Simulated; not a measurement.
# Timings for W24S47: r²SCAN and HSE06

The system is a supercell of composition W24S47 with a charge of −1 per cell. A run at the HSE06 level (71 atoms, 1×1×1 shifted k mesh) took 65 s, on one NVIDIA H100 GPU and 4 threads of an AMD EPYC 7R13 (Zen 3).

Cell: 71 atoms, edges of 10.833, 10.833 and 12.165 Å, angles of 90°, 90° and 120°, 17.41 Å³ per atom. Single points with forces, run with an electronic-structure code. Settings: a 1×1×1 shifted k mesh; spin-polarised; total moment held. Each one ran with one NVIDIA H100 GPU and 4 threads of an AMD EPYC 7R13 (Zen 3).

| Method | Basis | Gap (eV) | Largest force (eV/Å) | Net moment (μB) | Wall time |
| --- | --- | --- | --- | --- | --- |
| r²SCAN | PAW (an earlier set), 500 eV | 0.53 | 0.290 | 1.00 | 18 s |
| HSE06 | PAW (an earlier set), 420 eV | – | 0.519 | – | 65 s |

No ratio is drawn from the two times, since the runs differ in settings. At one k point in this cell, the results of HSE06 may be off.

Times are wall-clock times, each measured once on a host shared with other jobs, which makes it rough. Other jobs may have used the GPU too. The program was a development build of December 2026, and later builds may differ in speed. With spin, its times can include a search for a lower state. Gaps lie between the cell's highest filled and lowest empty level on the k mesh. The results hold for the settings shown, and need not be converged.
